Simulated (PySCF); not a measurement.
# C6H9BFN at 2 levels of theory: results, times and hardware

C6H9BFN (SMILES N#CC1CCCB(F)C1) has 18 atoms, and is taken here as neutral and with spin multiplicity 1. A TDDFT calculation at the PBE0/def2-SVPD level (255 basis functions) needed 45 s in PySCF, on 1 thread of an Arm Neoverse V2. Every run below took under a minute.

Neighbour distances include: B–F 1.32 Å, C–N 1.14 Å, C–C 1.44 to 1.54 Å, B–C 1.58 Å. TDDFT calculations with polarisability, run with PySCF 2.14.0 (with in-house routines). Settings: def2-SVPD (255 functions); density fitting. Each run used 1 thread of an Arm Neoverse V2.

| Method | Lowest singlet excitation (eV) | HOMO–LUMO gap (eV) | Wall time | Notes |
| --- | --- | --- | --- | --- |
| PBE | 5.54 | 5.41 | 26 s | 1 singlet; continuum solvent, methanol |
| PBE0 | 6.08 | 7.81 | 45 s | 6 singlets and 2 triplets |

No ratio is drawn from the two times, since the runs differ in settings.

Times are wall-clock times, each measured once on a shared host, where other jobs can slow it. Results belong to these settings; their convergence is not shown here.
